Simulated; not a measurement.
Timings for C2HF2N: BLYP, CCSD(T) and more

C2HF2N (SMILES FC1=C(F)N1) has 6 atoms, and is taken here as neutral and with spin multiplicity 1. A run at the CCSD(T)/def2-TZVPP level (169 basis functions) finished in 96 s, on 2 threads of an Arm Neoverse N1. Every run below took under five minutes.

Neighbour distances: C–F 1.29 Å, C–N 1.49 Å, C–C 1.26 Å, N–H 1.03 Å. Single points, computed with an electronic-structure code. Each one ran with 2 threads of an Arm Neoverse N1.

Method        Basis                       Energy (hartree)  Correlation energy (hartree)  HOMO–LUMO gap (eV)  Dipole (D)  Wall time  Notes
BLYP-D4       def2-TZVPP (169 functions)  −331.18173        –                             4.28                –           2.7 s
revPBE-D4     def2-TZVPP (169 functions)  −331.13849        –                             4.33                –           2.6 s
B97M-V        def2-TZVPP (169 functions)  −331.13789        –                             4.99                –           11 s
r²SCAN-D4     def2-TZVPP (169 functions)  −331.06346        –                             4.75                1.37        6.0 s      also forces
CAM-B3LYP-D4  def2-TZVPP (169 functions)  −331.11096        –                             9.37                –           3.9 s
HSE06-D4      def2-TZVPP (169 functions)  −330.86699        –                             5.99                –           3.8 s
PBE0-D4       def2-TZVPP (169 functions)  −330.88152        –                             6.79                –           3.3 s
B2PLYP        def2-TZVPP (169 functions)  −331.00550        –                             –                   –           7.0 s      5 frozen orbitals
MP2           def2-QZVPP (315 functions)  −330.69468        −1.08606                      –                   –           22 s       5 frozen orbitals
RPA@PBE       def2-TZVPP (169 functions)  −331.04953        −1.51494                      –                   –           7.0 s      5 frozen orbitals
CCSD(T)       def2-TZVPP (169 functions)  −330.64533        −1.05129                      –                   –           96 s       5 frozen orbitals

On like hardware and at like settings, B2PLYP/def2-TZVPP took about 2.6 times as long as BLYP-D4/def2-TZVPP, RPA@PBE/def2-TZVPP about 2.6 times and CCSD(T)/def2-TZVPP about 36 times. No ratio to BLYP-D4/def2-TZVPP is drawn for r²SCAN-D4/def2-TZVPP or MP2/def2-QZVPP, since the runs differ in settings.

The CCSD(T)/def2-TZVPP run was launched with:
    dft run in.yaml --threads 2 --pin off --events-out ev --progress --plain --max-ram 4352MiB

Times are wall-clock times, each measured once on a shared host, where other jobs can slow it. The program was a development build of December 2026, and later builds may differ in speed. Unless noted, its times include a search for a lower state from other starts. The results hold for the settings shown, and need not be converged.
